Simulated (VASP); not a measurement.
# What PBE and LAK cost for ZnCl4

The system is a crystal of composition ZnCl4. A run at the LAK level (5 atoms, 6×6×6 k mesh) finished in 4.2 min in VASP, with 1 MPI rank on an Intel Xeon Platinum 8488C (Sapphire Rapids). Every run below took under five minutes.

Cell: 5 atoms, space group I-43m, edges of 5.653 Å, angles of 109.5°, 27.81 Å³ per atom. Single points with forces and stress, run with VASP 6.6.1. Settings: an 8×8×8 k mesh; no spin polarisation. Hardware for each run: 1 MPI rank on an Intel Xeon 6975P-C (Granite Rapids).

| Method | Basis | Gap (eV) | Pressure (GPa) | Largest force (eV/Å) | Wall time | Notes |
| --- | --- | --- | --- | --- | --- | --- |
| PBE | PAW (Cl, Zn), 520 eV | none | 0.0 | 0.014 | 47 s | also fields on a grid |
| revPBE | PAW (Cl, Zn), 500 eV | none | 1.5 | 0.065 | 40 s |  |

No ratio is drawn from the two times, since the runs differ in settings.

Another cell: 5 atoms, space group I-43m, edges of 5.417 Å, angles of 109.5°, 24.48 Å³ per atom. Single point with forces and stress, run with VASP 6.6.1. Settings: plane waves to 520 eV with PAW (Cl, Zn); a 6×6×6 k mesh; no spin polarisation. LAK took 4.2 min with 1 MPI rank on an Intel Xeon Platinum 8488C (Sapphire Rapids). Result: no gap, pressure 5.0 GPa, largest force 0.875 eV/Å.

The forces show that the atoms are well away from equilibrium.

The LAK run was launched with `mpirun -np 1 vasp_std > vasp.out`.

Times are wall-clock times, each measured once on a shared host, where other jobs can slow it. Results belong to these settings; their convergence is not shown here.
